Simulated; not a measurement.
# CH2BCl2F: results and run times by method

CH2BCl2F (SMILES Cl.FB=CCl) has 7 atoms, and is taken here as neutral and with spin multiplicity 1. A run at the r²SCAN-D4/def2-SVP level (88 basis functions) needed 5.1 s, on 1 thread of an AMD EPYC (Zen 3).

Neighbour distances include: C–Cl 1.76 Å, B–F 1.28 Å, B–C 1.39 Å, Cl–H 1.29 Å. No bond of normal length joins CHBClF and HCl, which come within 2.21 Å. Single points, computed with an electronic-structure code. Each one ran with 1 thread of an AMD EPYC (Zen 3).

| Method | Basis | Energy (hartree) | HOMO–LUMO gap (eV) | Wall time | Notes |
| --- | --- | --- | --- | --- | --- |
| r²SCAN-D4 | def2-SVP (88 functions) | −1083.82224 | 3.10 | 5.1 s | no search from other starts |
| HF | STO-3G (35 functions) | −1070.07361 | – | 0.79 s |  |

No ratio is drawn from the two times, since the runs differ in settings.

The r²SCAN-D4/def2-SVP run was launched with `dft run input.yaml --threads 1 --pin off --max-ram 2610MiB --events-out events.jsonl --progress --plain --runs-dir runs`.

Each time is the wall time of a single run on a host shared with other jobs, which makes it rough. The times of the program are those of a development build of December 2026. Unless noted, its times include a search for a lower state from other starts. Results belong to these settings; their convergence is not shown here.
